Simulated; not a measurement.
# MnS: results and run times by method

MnS has 2 atoms, and is taken here as neutral and with spin multiplicity 4, which need not be its ground state. A run at the RPA@PBE/def2-SVP level (49 basis functions) finished in 29 s, on 1 thread of an Intel Xeon Platinum 8581C (Emerald Rapids).

Neighbour distances: Mn–S 2.06 Å. Single points, run with an electronic-structure code. Settings: def2-SVP (49 functions); unrestricted. Hardware for each run: 1 thread of an Intel Xeon Platinum 8581C (Emerald Rapids).

| Method | Energy (hartree) | Correlation energy (hartree) | Dipole (D) | Wall time | Notes |
| --- | --- | --- | --- | --- | --- |
| PBE | −1548.46474 | – | – | 22 s |  |
| revPBE | −1548.69893 | – | – | 22 s |  |
| r²SCAN | −1548.82424 | – | 3.02 | 28 s | also forces |
| HF | −1547.06541 | – | – | 4.5 s |  |
| B3LYP | −1548.91292 | – | – | 6.0 s |  |
| CAM-B3LYP | −1548.93486 | – | – | 7.5 s |  |
| PBE0 | −1548.51222 | – | 2.94 | 6.0 s | also forces |
| B2PLYP | −1548.43644 | – | – | 7.5 s | 14 frozen orbitals |
| RPA@PBE | −1547.38716 | −0.47554 | – | 29 s | 14 frozen orbitals |

No ratio to PBE is drawn for the higher levels, because of different settings or searches for a lower state. ⟨S²⟩ of the unrestricted determinant reaches 5.64, against 3.75 for a pure spin state.

The RPA@PBE run was launched with `dft run in.yaml --threads 1 --pin off --events-out ev --progress --plain --max-ram 2393MiB`.

Times are wall-clock times, each measured once on a shared host, where other jobs can slow it. The times of the program are those of a development build of December 2026. Unless noted, its times include a search for a lower state from other starts. The results hold for the settings shown, and need not be converged.
